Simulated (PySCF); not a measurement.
# The cost of calculations on C10H9O3

C10H9O3 (SMILES CC(=O)c1cc(C)ccc1C(=O)[O-]) has 22 atoms, and is taken here with a charge of −1 and with spin multiplicity 1. A run at the B3LYP-D3(BJ)/ma-def2-SVP level (279 basis functions) finished in 27 s in PySCF, on 1 thread of an Intel Xeon 6975P-C (Granite Rapids). Every run below took under a minute.

Neighbour distances: C–O 1.22 to 1.26 Å, C–C 1.39 to 1.53 Å, C–H 1.09 to 1.11 Å. Single points, run with PySCF 2.14.0 (with in-house routines). Settings: ma-def2-SVP (279 functions); density fitting. Each run used 1 thread of an Intel Xeon 6975P-C (Granite Rapids).

| Method | Energy (hartree) | HOMO–LUMO gap (eV) | Wall time |
| --- | --- | --- | --- |
| B3LYP-D3(BJ) | −611.86431 | 4.46 | 27 s |
| HSE06 | −611.17849 | 4.28 | 59 s |
| ωB97X-D3(BJ) | −612.04789 | 8.55 | 29 s |

Each time is the wall time of a single run on a host shared with other jobs, which makes it rough. The results hold for the settings shown, and need not be converged.
